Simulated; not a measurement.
Timings for MgBSiH5: PBE, CCSD(T) and more

MgBSiH5 has 8 atoms, and is taken here as neutral and with spin multiplicity 1. A run at the CCSD(T)/def2-TZVPP level (175 basis functions) finished in 38 s, on 2 threads of an Arm Neoverse V1. Every run below took under a minute.

Neighbour distances include: Mg–Si 2.85 Å, B–Si 1.86 Å, Mg–B 2.30 Å, Si–H 1.49 Å. Single points, computed with an electronic-structure code. Settings: def2-TZVPP (175 functions). Each run used 2 threads of an Arm Neoverse V1.

Method     Energy (hartree)  Correlation energy (hartree)  HOMO–LUMO gap (eV)  Wall time  Notes
PBE-D4     −517.07160        –                             –                   2.0 s
r²SCAN-D4  −517.31978        –                             –                   4.1 s
B3LYP-D4   −517.45552        –                             –                   2.8 s
PBE0-D4    −517.12762        –                             4.71                2.5 s
ωB97M-V    −517.32631        –                             –                   11 s
CCSD(T)    −516.61009        −0.51850                      –                   38 s       7 frozen orbitals

On like hardware and at like settings, r²SCAN-D4 took about 2.1 times as long as PBE-D4, ωB97M-V about 5.3 times and CCSD(T) about 19 times.

The CCSD(T) run was launched with:
    dft run in.yaml --threads 2 --pin off --events-out ev --progress --plain --max-ram 4352MiB

Times are wall-clock times, each measured once on a host shared with other jobs, which makes it rough. The program was a development build of December 2026, and later builds may differ in speed. Unless noted, its times include a search for a lower state from other starts. Results belong to these settings; their convergence is not shown here.
